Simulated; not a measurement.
# What HF and r²SCAN cost for C2H4BFZn

C2H4BFZn has 9 atoms, and is taken here as neutral and with spin multiplicity 1. A run at the r²SCAN-D4/def2-SVP level (107 basis functions) finished in 2.2 s, on 2 threads of an Intel Xeon at 2.7 GHz. Every run below took under ten seconds.

Neighbour distances include: Zn–B 2.07 Å, C–F 1.41 Å, C–C 1.32 Å, B–C 1.57 Å. Single points, computed with an electronic-structure code. Each one ran with 2 threads of an Intel Xeon at 2.7 GHz.

| Method | Basis | Energy (hartree) | Wall time | Notes |
| --- | --- | --- | --- | --- |
| r²SCAN-D4 | def2-SVP (107 functions) | −1982.11093 | 2.2 s | no search from other starts |
| HF | STO-3G (42 functions) | −1956.75834 | 2.1 s |  |

No ratio is drawn from the two times, since the runs differ in settings.

The r²SCAN-D4/def2-SVP run was launched with `dft run input.yaml --threads 2 --pin off --max-ram 4350MiB --events-out events.jsonl --progress --plain --runs-dir runs`.

Each time is the wall time of a single run on a host shared with other jobs, which makes it rough. The program was a development build of December 2026, and later builds may differ in speed. Unless noted, its times include a search for a lower state from other starts. The results hold for the settings shown, and need not be converged.
